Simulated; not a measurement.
# The cost of calculations on C2H2ClFSi

C2H2ClFSi (SMILES FC1=C(Cl)[SiH2]1) has 7 atoms, and is taken here as neutral and with spin multiplicity 1. A run at the CCSD(T)/def2-TZVPP level (205 basis functions) took 96 s, on 2 threads of an Arm Neoverse V1. Every run below took under five minutes.

Neighbour distances include: C–Cl 1.69 Å, Si–C 1.81 to 1.83 Å, C–F 1.31 Å, C–C 1.33 Å. Single points, run with an electronic-structure code. Each one ran with 2 threads of an Arm Neoverse V1.

| Method | Basis | Energy (hartree) | Correlation energy (hartree) | HOMO–LUMO gap (eV) | Dipole (D) | Wall time | Notes |
| --- | --- | --- | --- | --- | --- | --- | --- |
| LDA | def2-TZVPP (205 functions) | −922.98423 | – | 4.88 | – | 1.5 s |  |
| revPBE-D4 | def2-TZVPP (205 functions) | −926.78687 | – | 4.94 | – | 2.5 s |  |
| B97M-V | def2-TZVPP (205 functions) | −926.73766 | – | 5.39 | – | 11 s |  |
| r²SCAN-D4 | def2-TZVPP (205 functions) | −926.82129 | – | 5.40 | 1.60 | 6.0 s | also forces |
| HSE06-D4 | def2-TZVPP (205 functions) | −926.48502 | – | 6.18 | – | 4.1 s |  |
| PBE0-D4 | def2-TZVPP (205 functions) | −926.50754 | – | 6.96 | – | 3.8 s |  |
| r²SCANh-D4 | def2-TZVPP (205 functions) | −926.80748 | – | 6.15 | – | 6.5 s |  |
| B2PLYP | def2-TZVPP (205 functions) | −926.58983 | – | – | – | 6.5 s | 13 frozen orbitals |
| MP2 | def2-QZVPP (371 functions) | −925.73122 | −0.92818 | – | – | 20 s | 13 frozen orbitals |
| RPA@PBE | def2-TZVPP (205 functions) | −926.08291 | −1.37486 | – | – | 5.5 s | 13 frozen orbitals |
| CCSD(T) | def2-TZVPP (205 functions) | −925.70272 | −0.92894 | – | – | 96 s | 13 frozen orbitals |

With matching settings and hardware, B2PLYP/def2-TZVPP took about 4.3 times as long as LDA/def2-TZVPP, RPA@PBE/def2-TZVPP about 3.7 times and CCSD(T)/def2-TZVPP about 64 times. No ratio to LDA/def2-TZVPP is drawn for r²SCAN-D4/def2-TZVPP or MP2/def2-QZVPP, since the runs differ in settings.

The CCSD(T)/def2-TZVPP run was launched with `dft run in.yaml --threads 2 --pin off --events-out ev --progress --plain --max-ram 4352MiB`.

Each time is the wall time of a single run on a host shared with other jobs, which makes it rough. The program was a development build of December 2026, and later builds may differ in speed. Unless noted, its times include a search for a lower state from other starts. Results belong to these settings; their convergence is not shown here.
